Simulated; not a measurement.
How long does r²SCAN take for AgTl2?

The system is a crystal of composition AgTl2. A relaxation of cell and atoms at the r²SCAN level (6 atoms, 8×8×8 k mesh) needed 7.7 min, on 1 thread of an Arm Neoverse V2.

Starting cell: 6 atoms, space group I4/mcm, edges of 6.014 Å, angles of 103.2°, 103.2° and 122.9°, 26.75 Å³ per atom. Relaxation of cell and atoms, computed with an electronic-structure code. Further output: fields on a grid. Settings: plane waves to 500 eV with PAW; an 8×8×8 k mesh; no spin polarisation. r²SCAN took 7.7 min on 1 thread of an Arm Neoverse V2. Result: relaxed volume 25.38 Å³/atom, no gap.

Starting cell: 6 atoms, space group I4/mcm, edges of 5.907 Å, angles of 103.4°, 103.4° and 122.5°, 25.41 Å³ per atom. Relaxation of cell and atoms, run with an electronic-structure code. Settings: plane waves to 420 eV with PAW; an 8×8×8 k mesh; no spin polarisation. PBEsol took 2.6 min on 1 thread of an Arm Neoverse V2. Result: relaxed volume 24.08 Å³/atom, no gap.

The r²SCAN run was launched with:
    dft run input.yaml --threads 1 --pin off --max-ram 2560MiB --backend cpu --events-out ev --progress --plain --runs-dir out

Times are wall-clock times, each measured once on a shared host, where other jobs can slow it. The program was a development build of December 2026, and later builds may differ in speed. The results hold for the settings shown, and need not be converged.
